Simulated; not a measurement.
Timings for Al2GeH5F: HF and r²SCAN

Al2GeH5F has 9 atoms, and is taken here as neutral and with spin multiplicity 1. A run at the r²SCAN-D4/def2-SVP level (107 basis functions) finished in 2.6 s, on 2 threads of an Arm Neoverse V1. Every run below took under ten seconds.

Neighbour distances: Al–Ge 2.52 to 2.54 Å, Al–F 1.79 to 1.83 Å, Ge–H 1.77 Å, Al–H 1.54 to 1.57 Å. Single points, run with an electronic-structure code. Each run used 2 threads of an Arm Neoverse V1.

Method     Basis                     Energy (hartree)  Wall time  Notes
r²SCAN-D4  def2-SVP (107 functions)  −2664.11150       2.6 s      no search from other starts
HF         STO-3G (46 functions)     −2630.67484       0.30 s

No ratio is drawn from the two times, since the runs differ in settings.

The r²SCAN-D4/def2-SVP run was launched with:
    dft run input.yaml --threads 2 --pin off --max-ram 4350MiB --events-out events.jsonl --progress --plain --runs-dir runs

Times are wall-clock times, each measured once on a host shared with other jobs, which makes it rough. The times of the program are those of a development build of December 2026. Unless noted, its times include a search for a lower state from other starts. Results belong to these settings; their convergence is not shown here.
